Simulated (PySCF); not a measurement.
# C3H8FGeP at 2 levels of theory: results, times and hardware

C3H8FGeP (SMILES FC1C[CH]1[GeH2][PH2]) has 14 atoms, and is taken here as neutral and with spin multiplicity 1. An NMR calculation at the PBE0/pcSseg-1 level (173 basis functions) finished in 21 s in PySCF, on 1 thread of an AMD EPYC 7B13 (Zen 3). Every run below took under a minute.

Neighbour distances include: Ge–P 2.30 Å, Ge–C 1.97 Å, C–F 1.37 Å, C–C 1.49 to 1.51 Å. NMR calculations, computed with PySCF 2.14.0 (with in-house routines). Settings: pcSseg-1 (173 functions); density fitting. Each one ran with 1 thread of an AMD EPYC 7B13 (Zen 3).
- OPBE (also fields on a grid): 36 s; mean C shielding 153.5 ppm, mean H shielding 29.45 ppm, HOMO–LUMO gap 5.98 eV
- PBE0 (also field gradients): 21 s; mean C shielding 153.7 ppm, mean H shielding 29.55 ppm, HOMO–LUMO gap 7.90 eV

No cost ratio is given, since the runs differ in settings.

Times are wall-clock times, each measured once on a host shared with other jobs, which makes it rough. Results belong to these settings; their convergence is not shown here.
